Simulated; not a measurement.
# Timings for C2H3GeNa: HF and r²SCAN

C2H3GeNa has 7 atoms, and is taken here as neutral and with spin multiplicity 1. A run at the r²SCAN-D4/def2-SVP level (90 basis functions) needed 2.5 s, on 2 threads of an Arm Neoverse V1.

Neighbour distances include: Na–Ge 3.19 Å, Ge–C 1.93 Å, Na–C 2.27 to 2.87 Å, C–C 1.35 Å. Single points, computed with an electronic-structure code. Each one ran with 2 threads of an Arm Neoverse V1.

| Method | Basis | Energy (hartree) | Wall time | Notes |
| --- | --- | --- | --- | --- |
| r²SCAN-D4 | def2-SVP (90 functions) | −2316.74823 | 2.5 s | no search from other starts |
| HF | STO-3G (40 functions) | −2287.99818 | 0.20 s |  |

No ratio is drawn from the two times, since the runs differ in settings.

The r²SCAN-D4/def2-SVP run was launched with `dft run input.yaml --threads 2 --pin off --max-ram 4350MiB --events-out events.jsonl --progress --plain --runs-dir runs`.

Each time is the wall time of a single run on a shared host, where other jobs can slow it. The times of the program are those of a development build of December 2026. Unless noted, its times include a search for a lower state from other starts. The results hold for the settings shown, and need not be converged.
